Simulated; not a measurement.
# What HF and r²SCAN cost for COSi2

COSi2 has 4 atoms, and is taken here as neutral and with spin multiplicity 1. A run at the r²SCAN-D4/def2-SVP level (64 basis functions) took 1.1 s, on 2 threads of an Arm Neoverse V1. Every run below took under ten seconds.

Neighbour distances: Si–O 1.66 Å, Si–C 1.75 to 1.85 Å, C–O 1.49 Å. Single points, computed with an electronic-structure code. Hardware for each run: 2 threads of an Arm Neoverse V1.
- r²SCAN-D4 (def2-SVP, 64 functions; no search from other starts): 1.1 s; energy −691.79583 hartree
- HF (STO-3G, 28 functions): 0.12 s; energy −682.27090 hartree

No cost ratio is given, since the runs differ in settings.

The r²SCAN-D4/def2-SVP run was launched with `dft run input.yaml --threads 2 --pin off --max-ram 4350MiB --events-out events.jsonl --progress --plain --runs-dir runs`.

Each time is the wall time of a single run on a shared host, where other jobs can slow it. The program was a development build of December 2026, and later builds may differ in speed. Unless noted, its times include a search for a lower state from other starts. Results belong to these settings; their convergence is not shown here.
